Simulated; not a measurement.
# How long does r²SCAN take for C2H7BMg?

C2H7BMg has 11 atoms, and is taken here as neutral and with spin multiplicity 1. A run at the r²SCAN-D4/def2-SVP level (95 basis functions) finished in 1.9 s, on 2 threads of an Arm Neoverse V1.

Neighbour distances include: Mg–C 2.19 Å, Mg–B 2.23 Å, C–C 1.51 Å, B–C 1.48 Å. Single points, run with an electronic-structure code. Each one ran with 2 threads of an Arm Neoverse V1.
- r²SCAN-D4 (def2-SVP, 95 functions; no search from other starts): 1.9 s; energy −305.06250 hartree
- HF (STO-3G, 31 functions): 0.14 s; energy −300.34372 hartree

No cost ratio is given, since the runs differ in settings.

The r²SCAN-D4/def2-SVP run was launched with `dft run input.yaml --threads 2 --pin off --max-ram 4350MiB --events-out events.jsonl --progress --plain --runs-dir runs`.

Times are wall-clock times, each measured once on a host shared with other jobs, which makes it rough. The program was a development build of December 2026, and later builds may differ in speed. Unless noted, its times include a search for a lower state from other starts. The results hold for the settings shown, and need not be converged.
